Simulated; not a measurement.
# The cost of calculations on GaAlPH5

GaAlPH5 (SMILES [PH2][AlH2-][GaH+]) has 8 atoms, and is taken here as neutral and with spin multiplicity 1. A run at the r²SCAN-D4/def2-SVP level (93 basis functions) needed 1.0 s, on 2 threads of an Intel Xeon 6975P-C (Granite Rapids). Every run below took under ten seconds.

Neighbour distances include: Ga–Al 2.75 Å, Al–P 2.33 Å, Ga–H 1.81 Å, P–H 1.39 to 1.42 Å. Single points, computed with an electronic-structure code. Each run used 2 threads of an Intel Xeon 6975P-C (Granite Rapids).

| Method | Basis | Energy (hartree) | HOMO–LUMO gap (eV) | Wall time | Notes |
| --- | --- | --- | --- | --- | --- |
| r²SCAN-D4 | def2-SVP (93 functions) | −2511.09925 | 3.00 | 1.0 s | no search from other starts |
| HF | STO-3G (41 functions) | −2479.58792 | – | 0.58 s |  |

No ratio is drawn from the two times, since the runs differ in settings.

The r²SCAN-D4/def2-SVP run was launched with `dft run input.yaml --threads 2 --pin off --max-ram 4350MiB --events-out events.jsonl --progress --plain --runs-dir runs`.

Each time is the wall time of a single run on a host shared with other jobs, which makes it rough. The times of the program are those of a development build of December 2026. Unless noted, its times include a search for a lower state from other starts. The results hold for the settings shown, and need not be converged.
